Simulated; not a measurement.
# MoH2: results and run times by method

MoH2 has 3 atoms, and is taken here as neutral and with spin multiplicity 3, which need not be its ground state. A run at the RPA@PBE/def2-SVP level (41 basis functions) took 18 s, on 1 thread of an AMD EPYC 7R13 (Zen 3). Every run below took under a minute.

Neighbour distances: Mo–H 1.69 Å. Single points, computed with an electronic-structure code. Settings: def2-SVP (41 functions); unrestricted; core potential. Each one ran with 1 thread of an AMD EPYC 7R13 (Zen 3).

| Method | Energy (hartree) | Correlation energy (hartree) | Dipole (D) | Wall time | Notes |
| --- | --- | --- | --- | --- | --- |
| PBE | −69.25202 | – | – | 12 s |  |
| r²SCAN | −69.27207 | – | 2.55 | 22 s | also forces |
| HF | −68.58241 | – | – | 2.1 s |  |
| B3LYP | −69.26669 | – | – | 13 s |  |
| BHLYP | −69.12880 | – | – | 8.0 s |  |
| PBE0 | −69.22205 | – | 2.73 | 9.0 s | also forces |
| B2PLYP | −69.03623 | – | – | 23 s | 4 frozen orbitals |
| RPA@PBE | −68.81168 | −0.25646 | – | 18 s | 4 frozen orbitals |

No ratio to PBE is drawn for the higher levels, because of different settings or searches for a lower state. ⟨S²⟩ of the unrestricted determinant reaches 3.02, against 2.00 for a pure spin state.

The RPA@PBE run was launched with `dft run in.yaml --threads 1 --pin off --events-out ev --progress --plain --max-ram 4096MiB --backend cpu`.

Times are wall-clock times, each measured once on a shared host, where other jobs can slow it. The times of the program are those of a development build of December 2026. Unless noted, its times include a search for a lower state from other starts. Results belong to these settings; their convergence is not shown here.
